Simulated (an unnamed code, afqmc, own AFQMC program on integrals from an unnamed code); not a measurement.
# AlBCl at 15 levels of theory: results, times and hardware

AlBCl has 3 atoms, and is taken here as neutral and with spin multiplicity 2. A run at the CCSD(T)/def2-QZVPP level (197 basis functions) took 7.0 min in the unnamed code, on 4 threads of an Arm Neoverse V2.

Neighbour distances: Al–Cl 2.11 Å, Al–B 2.15 Å. The geometry need not be a minimum. Single points, computed with the unnamed code.

| Method | Basis | Energy (hartree) | Correlation energy (hartree) | Wall time | Hardware | Notes |
| --- | --- | --- | --- | --- | --- | --- |
| LDA | cc-pVDZ (50 functions) | −724.53670 | – | 2.9 s | 1 thread, Intel Xeon Platinum 8259CL (Cascade Lake) | unrestricted |
| PBE | cc-pVDZ (50 functions) | −727.00504 | – | 8.0 s | 1 thread, Intel Xeon Platinum 8259CL (Cascade Lake) | unrestricted |
| B97M-V | cc-pVDZ (50 functions) | −727.20924 | – | 20 s | 1 thread, Intel Xeon Platinum 8259CL (Cascade Lake) | unrestricted |
| r²SCAN | cc-pVDZ (50 functions) | −727.29830 | – | 13 s | 1 thread, Intel Xeon 6975P-C (Granite Rapids) | unrestricted |
| HF | cc-pVDZ (50 functions) | −726.03473 | – | 8.0 s | 1 thread, Intel Xeon Platinum 8259CL (Cascade Lake) | unrestricted |
| B3LYP | cc-pVDZ (50 functions) | −727.40589 | – | 5.0 s | 1 thread, Intel Xeon Platinum 8259CL (Cascade Lake) | unrestricted |
| PBE0 | cc-pVDZ (50 functions) | −727.06807 | – | 5.5 s | 1 thread, Intel Xeon 6975P-C (Granite Rapids) | unrestricted |
| ωB97M-V | cc-pVDZ (50 functions) | −727.31929 | – | 12 s | 1 thread, Intel Xeon 6975P-C (Granite Rapids) | unrestricted |
| B2PLYP | cc-pVDZ (50 functions) | −727.07178 | – | 10 s | 1 thread, Intel Xeon Platinum 8259CL (Cascade Lake) | 11 frozen orbitals; unrestricted |
| MP2 | cc-pVDZ (50 functions) | −726.24189 | −0.23895 | 2.1 s | 1 thread, Intel Xeon Platinum 8259CL (Cascade Lake) | 11 frozen orbitals; restricted open-shell; no search from other starts; also forces |
| RPA@PBE | cc-pVDZ (50 functions) | −726.42525 | −0.43990 | 13 s | 1 thread, Intel Xeon Platinum 8259CL (Cascade Lake) | 11 frozen orbitals; unrestricted |
| CCSD(T) | cc-pVDZ (50 functions) | −726.29559 | −0.26086 | 36 s | 1 thread, Intel Xeon Platinum 8259CL (Cascade Lake) | 11 frozen orbitals; unrestricted |
| CCSD(T) | def2-TZVPP (115 functions) | −726.39680 | −0.34263 | 24 s | 1 × NVIDIA H100 + 2 threads, AMD EPYC 7R13 (Zen 3) | 11 frozen orbitals; unrestricted |
| CCSD(T) | def2-QZVPP (197 functions) | −726.44426 | −0.36985 | 7.0 min | 4 threads, Arm Neoverse V2 | 11 frozen orbitals; unrestricted |
| CCSDT | STO-3G (23 functions) | −717.92018 | −0.10499 | 90 s | 1 thread, Intel Xeon Platinum 8259CL (Cascade Lake) | no frozen orbitals; restricted open-shell; also forces |
| CCSDT(Q) | cc-pVDZ (50 functions) | −726.30202 | −0.26729 | 2.9 min | 1 thread, Intel Xeon Platinum 8259CL (Cascade Lake) | 11 frozen orbitals; unrestricted |

No ratio to PBE/cc-pVDZ is drawn for the higher levels, because of different hardware or settings or searches for a lower state. ⟨S²⟩ of the unrestricted determinant reaches 1.61, against 0.75 for a pure spin state. CCSDT(Q)/cc-pVDZ lies 6.43 millihartree below CCSD(T)/cc-pVDZ. The T1 diagnostic reaches 0.100, so coupled cluster is less dependable here than usual.

The geometry is the same as above. Single point, run with afqmc (an in-house AFQMC program). Settings: cc-pVDZ (50 functions); unrestricted; 13 correlated electrons; integrals made beforehand; AFQMC/CISD (phaseless, with the CISD trial state; statistical error 1.06 millihartree). Result: energy −726.29928 hartree.

The CCSD(T)/def2-QZVPP run was launched with `dft run in.yaml --threads 4 --pin off --events-out ev --progress --plain --max-ram 9574MiB`.

Each time is the wall time of a single run on a host shared with other jobs, which makes it rough. Other jobs may have used the GPU too. The unnamed code was a development build of December 2026, and later builds may differ in speed. Unless noted, its times include a search for a lower state from other starts. Results belong to these settings; their convergence is not shown here.
